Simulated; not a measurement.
C7H18AuPS: results and run times by method

C7H18AuPS (SMILES CC[P+](CC)(CC)[Au-][S]C) has 28 atoms, and is taken here as neutral and with spin multiplicity 1. A run at the CCSD(T)/def2-TZVPP level (609 basis functions) finished in 1.8 min, on one NVIDIA H100 GPU and 11 threads of an AMD EPYC 7R13 (Zen 3). Every run below took under five minutes.

Neighbour distances include: Au–S 2.29 Å, Au–P 2.27 Å, C–S 1.82 Å, C–P 1.83 Å. Single points, run with an electronic-structure code. Settings: core potential. Each run used one NVIDIA H100 GPU and 11 threads of an AMD EPYC 7R13 (Zen 3).

Method        Basis                        Energy (hartree)  Correlation energy (hartree)  HOMO–LUMO gap (eV)  Dipole (D)  Wall time  Notes
LDA           def2-TZVPP (609 functions)   −1147.62946       –                             2.99                –           6.5 s
BLYP-D4       def2-TZVPP (609 functions)   −1152.94314       –                             3.04                –           7.5 s
B97M-V        def2-TZVPP (609 functions)   −1152.89795       –                             3.34                –           8.0 s
r²SCAN-D4     def2-TZVPP (609 functions)   −1152.93529       –                             3.50                7.77        10 s       also forces
CAM-B3LYP-D4  def2-TZVPP (609 functions)   −1152.91422       –                             6.90                –           9.5 s
HSE06-D4      def2-TZVPP (609 functions)   −1152.46614       –                             4.09                –           11 s
PBE0-D4       def2-TZVPP (609 functions)   −1152.50063       –                             4.84                –           6.0 s
B2PLYP        def2-TZVPP (609 functions)   −1152.42522       –                             –                   –           9.5 s      17 frozen orbitals
MP2           def2-QZVPP (1167 functions)  −1151.27906       −2.42698                      –                   –           19 s       17 frozen orbitals
RPA@PBE       def2-TZVPP (609 functions)   −1152.20327       −3.50765                      –                   –           11 s       17 frozen orbitals
CCSD(T)       def2-TZVPP (609 functions)   −1151.20037       −2.38395                      –                   –           1.8 min    17 frozen orbitals

No ratio to LDA/def2-TZVPP is drawn for the higher levels, because of different settings or a GPU on a shared host.

The CCSD(T)/def2-TZVPP run was launched with:
    dft run in.yaml --threads 11 --pin off --events-out ev --progress --plain --max-ram 174080MiB --backend cuda --devices 0, --max-vram 75GiB

Times are wall-clock times, each measured once on a shared host, where other jobs can slow it. The program was a development build of December 2026, and later builds may differ in speed. Unless noted, its times include a search for a lower state from other starts. The results hold for the settings shown, and need not be converged.
